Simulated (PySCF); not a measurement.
# C7H5BrOS at 2 levels of theory: results, times and hardware

C7H5BrOS (SMILES O=Cc1ccc(S)cc1Br) has 15 atoms, and is taken here as neutral and with spin multiplicity 1. An NMR calculation at the PBE0/6-31G* level (172 basis functions) took 55 s in PySCF, on 1 thread of an AMD EPYC. Every run below took under five minutes.

Neighbour distances include: C–Br 1.90 Å, C–S 1.76 Å, C–O 1.20 Å, C–C 1.38 to 1.47 Å. NMR calculation, computed with PySCF 2.14.0 (with in-house routines). Settings: 6-31G* (172 functions); density fitting. PBE0 took 55 s on 1 thread of an AMD EPYC. Result: mean C shielding 59.9 ppm, mean H shielding 25.24 ppm, HOMO–LUMO gap 5.01 eV.

Another geometry was used too. Neighbour distances include: C–Br 1.91 Å, C–S 1.74 Å, C–O 1.21 Å, C–C 1.38 to 1.47 Å. NMR calculation, computed with PySCF 2.14.0 (with in-house routines). Settings: cc-pVDZ (182 functions); density fitting. LDA took 75 s on 1 thread of an AMD EPYC. Result: mean C shielding 52.6 ppm, mean H shielding 24.01 ppm, HOMO–LUMO gap 2.81 eV.

Each time is the wall time of a single run on a shared host, where other jobs can slow it. Results belong to these settings; their convergence is not shown here.
